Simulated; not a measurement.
# CH6BClOSi at 8 levels of theory: results, times and hardware

CH6BClOSi (SMILES CB(Cl)[SiH2]O) has 11 atoms, and is taken here as neutral and with spin multiplicity 1. A run at the CCSD(T)/def2-TZVPP level (261 basis functions) took 2.2 min, on 4 threads of an Arm Neoverse V2. Every run below took under five minutes.

Neighbour distances include: B–Cl 1.76 Å, Si–O 1.66 Å, B–Si 2.02 Å, B–C 1.55 Å. Single points, computed with an electronic-structure code. Each run used 4 threads of an Arm Neoverse V2.

| Method | Basis | Energy (hartree) | Correlation energy (hartree) | HOMO–LUMO gap (eV) | Dipole (D) | Wall time | Notes |
| --- | --- | --- | --- | --- | --- | --- | --- |
| PBE-D4 | def2-TZVPP (261 functions) | −891.12812 | – | 3.54 | 2.13 | 2.4 s | also forces |
| r²SCAN-D4 | def2-TZVPP (261 functions) | −891.50899 | – | 4.08 | 2.21 | 4.4 s | also forces |
| B3LYP-D4 | def2-TZVPP (261 functions) | −891.70332 | – | 5.41 | 2.16 | 4.4 s | also forces |
| PBE0-D4 | def2-TZVPP (261 functions) | −891.20946 | – | 5.76 | – | 2.9 s |  |
| ωB97X-V | def2-TZVPP (261 functions) | −891.48792 | – | 10.32 | – | 7.5 s |  |
| B2PLYP | def2-TZVPP (261 functions) | −891.27837 | – | – | – | 4.8 s | 13 frozen orbitals |
| MP2 | def2-QZVPP (491 functions) | −890.42796 | −0.89200 | – | – | 19 s | 13 frozen orbitals |
| CCSD(T) | def2-TZVPP (261 functions) | −890.42225 | −0.91468 | – | – | 2.2 min | 13 frozen orbitals |

On like hardware and at like settings, r²SCAN-D4/def2-TZVPP took about 1.9 times as long as PBE-D4/def2-TZVPP, and B3LYP-D4/def2-TZVPP about 1.8 times. No ratio to PBE-D4/def2-TZVPP is drawn for the other higher levels, since the runs differ in settings.

The CCSD(T)/def2-TZVPP run was launched with `dft run in.yaml --threads 4 --pin off --events-out ev --progress --plain --max-ram 10444MiB`.

Each time is the wall time of a single run on a shared host, where other jobs can slow it. The times of the program are those of a development build of December 2026. Unless noted, its times include a search for a lower state from other starts. Results belong to these settings; their convergence is not shown here.
